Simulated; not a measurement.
# How long does CCSD(T) take for Sn2H4O?

Sn2H4O (SMILES [OH][Sn][SnH3]) has 7 atoms, and is taken here as neutral and with spin multiplicity 1. A run at the CCSD(T)/def2-TZVP level (155 basis functions) needed 57 s, on 2 threads of an Arm Neoverse V2. Every run below took under a minute.

Neighbour distances: Sn–Sn 2.91 Å, Sn–O 2.00 Å, Sn–H 1.72 to 1.73 Å, O–H 0.97 Å. Single points, run with an electronic-structure code. Settings: core potential. Each run used 2 threads of an Arm Neoverse V2.

| Method | Basis | Energy (hartree) | Correlation energy (hartree) | HOMO–LUMO gap (eV) | Dipole (D) | Wall time | Notes |
| --- | --- | --- | --- | --- | --- | --- | --- |
| PBE0 | def2-TZVPD (188 functions) | −506.20339 | – | 3.44 | 1.50 | 4.8 s | also forces |
| CCSD(T) | def2-TZVP (155 functions) | −504.84061 | −0.90913 | – | – | 57 s | 9 frozen orbitals |

No cost ratio is given, since the runs differ in settings.

Another geometry was used too. Neighbour distances: Sn–Sn 3.32 Å, Sn–O 1.98 Å, Sn–H 1.89 to 1.97 Å, O–H 0.95 Å. Single point, run with an electronic-structure code. Settings: def2-SVP (86 functions); no search from other starts; core potential. r²SCAN-D4 took 1.2 s on 2 threads of an Arm Neoverse V2. Result: energy −506.25813 hartree.

The CCSD(T)/def2-TZVP run was launched with `dft run input.yaml --threads 2 --pin off --max-ram 4350MiB --events-out events.jsonl --progress --plain --runs-dir runs`.

Each time is the wall time of a single run on a host shared with other jobs, which makes it rough. The times of the program are those of a development build of December 2026. Unless noted, its times include a search for a lower state from other starts. Results belong to these settings; their convergence is not shown here.
